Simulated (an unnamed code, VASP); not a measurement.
# Zn15S16 at 2 levels of theory: results, times and hardware

The system is a supercell of composition Zn15S16. A relaxation of the atoms at the r²SCAN level (31 atoms, 2×2×2 shifted k mesh) took 4.4 min in the unnamed code, on 8 threads of an Intel Xeon at 2.1 GHz (Emerald Rapids).

Starting cell: 31 atoms, edges of 9.333 Å, angles of 109.5°, 20.19 Å³ per atom. Relaxation of the atoms, computed with the unnamed code. Settings: plane waves to 500 eV with PAW; a 2×2×2 shifted k mesh; no spin polarisation. r²SCAN took 4.4 min on 8 threads of an Intel Xeon at 2.1 GHz (Emerald Rapids). Result: no gap.

Another structure of this composition, at the start: 31 atoms, edges of 9.426 Å, angles of 109.5°, 20.80 Å³ per atom. Relaxation of the atoms, run with VASP 6.6.1. Settings: plane waves to 520 eV with PAW (S, Zn); a 2×2×2 shifted k mesh; no spin polarisation; PBE on one NVIDIA H100 GPU and 1 MPI rank on an Intel Xeon Platinum 8481C (Sapphire Rapids). Result: no gap.

The r²SCAN run was launched with `dft run input.yaml --threads 8 --pin off --max-ram 20480MiB --backend cpu --events-out ev --progress --plain --runs-dir out`.

Each time is the wall time of a single run on a host shared with other jobs, which makes it rough. The times of the unnamed code are those of a development build of December 2026. Results belong to these settings; their convergence is not shown here.
